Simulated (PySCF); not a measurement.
# What PBE0 and B3LYP cost for C4H14PSi2

C4H14PSi2 (SMILES C[SiH2][P-][Si](C)(C)C) has 21 atoms, and is taken here with a charge of −1 and with spin multiplicity 1. A TDDFT calculation at the B3LYP/def2-SVPD level (264 basis functions) finished in 45 s in PySCF, on 1 thread of an Intel Xeon Platinum 8375C (Ice Lake).

Neighbour distances: Si–P 2.16 to 2.17 Å, Si–C 1.90 to 1.92 Å, Si–H 1.49 Å, C–H 1.08 to 1.09 Å. NMR calculation with field gradients, run with PySCF 2.14.0 (with in-house routines). Settings: pcSseg-1 (210 functions); density fitting. PBE0 took 33 s on 1 thread of an Arm Neoverse V2. Result: mean C shielding 182.5 ppm, mean H shielding 31.18 ppm, HOMO–LUMO gap 5.28 eV.

Another geometry was used too. Neighbour distances: Si–P 2.19 to 2.20 Å, Si–C 1.91 Å, Si–H 1.52 Å, C–H 1.10 Å. TDDFT calculation with polarisability, computed with PySCF 2.14.0 (with in-house routines). Settings: def2-SVPD (264 functions); density fitting; continuum solvent, dimethylsulfoxide. B3LYP (6 singlets) took 45 s on 1 thread of an Intel Xeon Platinum 8375C (Ice Lake). Result: lowest singlet excitation 4.05 eV, HOMO–LUMO gap 4.96 eV.

Times are wall-clock times, each measured once on a host shared with other jobs, which makes it rough. Results belong to these settings; their convergence is not shown here.
